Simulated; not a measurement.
# C12H12 at 11 levels of theory: results, times and hardware

C12H12 (SMILES Cc1cccc2cccc(C)c12) has 24 atoms, and is taken here as neutral and with spin multiplicity 1. A run at the CCSD(T)/def2-TZVPP level (540 basis functions) took 4.6 min, on one NVIDIA H100 GPU and 4 threads of an AMD EPYC 7R13 (Zen 3). Every run below took under five minutes.

Neighbour distances: C–C 1.36 to 1.50 Å, C–H 1.08 to 1.09 Å. Single points, run with an electronic-structure code. Each run used one NVIDIA H100 GPU and 4 threads of an AMD EPYC 7R13 (Zen 3).

| Method | Basis | Energy (hartree) | Correlation energy (hartree) | HOMO–LUMO gap (eV) | Dipole (D) | Wall time | Notes |
| --- | --- | --- | --- | --- | --- | --- | --- |
| BLYP-D4 | def2-TZVPP (540 functions) | −464.52264 | – | 3.33 | – | 3.9 s |  |
| revPBE-D4 | def2-TZVPP (540 functions) | −464.63389 | – | 3.36 | – | 4.3 s |  |
| B97M-V | def2-TZVPP (540 functions) | −464.71836 | – | 3.65 | – | 6.0 s |  |
| r²SCAN-D4 | def2-TZVPP (540 functions) | −464.41473 | – | 3.59 | 0.73 | 3.5 s | also forces |
| BHLYP-D4 | def2-TZVPP (540 functions) | −464.42255 | – | 6.66 | – | 5.5 s |  |
| HSE06-D4 | def2-TZVPP (540 functions) | −464.11382 | – | 4.26 | – | 3.9 s |  |
| PBE0-D4 | def2-TZVPP (540 functions) | −464.14234 | – | 5.00 | – | 4.3 s |  |
| PBE-QIDH | def2-TZVPP (540 functions) | −464.04365 | – | – | – | 9.0 s | 12 frozen orbitals |
| MP2 | def2-QZVPP (1044 functions) | −463.63587 | −2.04298 | – | – | 22 s | 12 frozen orbitals |
| RPA@PBE | def2-TZVPP (540 functions) | −464.52360 | −3.05242 | – | – | 6.5 s | 12 frozen orbitals |
| CCSD(T) | def2-TZVPP (540 functions) | −463.64435 | −2.07051 | – | – | 4.6 min | 12 frozen orbitals |

No ratio to BLYP-D4/def2-TZVPP is drawn for the higher levels, because of different settings or a GPU on a shared host.

The CCSD(T)/def2-TZVPP run was launched with `dft run in.yaml --threads 4 --pin off --events-out ev --progress --plain --max-ram 66560MiB --backend cuda --devices 0, --max-vram 37GiB`.

Times are wall-clock times, each measured once on a host shared with other jobs, which makes it rough. Other jobs may have used the GPU too. The program was a development build of December 2026, and later builds may differ in speed. Unless noted, its times include a search for a lower state from other starts. The results hold for the settings shown, and need not be converged.
